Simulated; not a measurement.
# What r²SCAN and CCSD(T) cost for C5H9NOS

C5H9NOS (SMILES C=C(S)N(C)C(C)=O) has 17 atoms, and is taken here as neutral and with spin multiplicity 1. A run at the CCSD(T)/def2-SVP level (161 basis functions) took 2.9 min, on 2 threads of an Intel Xeon at 2.5 GHz (Skylake/Cascade Lake). Every run below took under five minutes.

Neighbour distances include: C–S 1.80 Å, C–O 1.22 Å, C–N 1.39 to 1.46 Å, C–C 1.34 to 1.52 Å. Single points, run with an electronic-structure code. Each run used 2 threads of an Intel Xeon at 2.5 GHz (Skylake/Cascade Lake).

| Method | Basis | Energy (hartree) | Correlation energy (hartree) | Wall time | Notes |
| --- | --- | --- | --- | --- | --- |
| MP2 | def2-TZVPP (385 functions) | −722.98293 | −1.44401 | 66 s | 12 frozen orbitals |
| CCSD(T) | def2-SVP (161 functions) | −722.31185 | −1.27590 | 2.9 min | 12 frozen orbitals |

No cost ratio is given, since the runs differ in settings.

Another geometry was used too. Neighbour distances include: C–S 1.79 Å, C–O 1.21 Å, C–N 1.37 to 1.45 Å, C–C 1.32 to 1.51 Å. Single point, computed with an electronic-structure code. Settings: def2-SVP (161 functions); no search from other starts. r²SCAN-D4 took 9.3 s on 2 threads of an Intel Xeon at 2.5 GHz (Skylake/Cascade Lake). Result: energy −723.52848 hartree, HOMO–LUMO gap 4.77 eV.

The CCSD(T)/def2-SVP run was launched with `dft run input.yaml --threads 2 --pin off --max-ram 5220MiB --events-out events.jsonl --progress --plain --runs-dir runs`.

Each time is the wall time of a single run on a shared host, where other jobs can slow it. The program was a development build of December 2026, and later builds may differ in speed. Unless noted, its times include a search for a lower state from other starts. The results hold for the settings shown, and need not be converged.
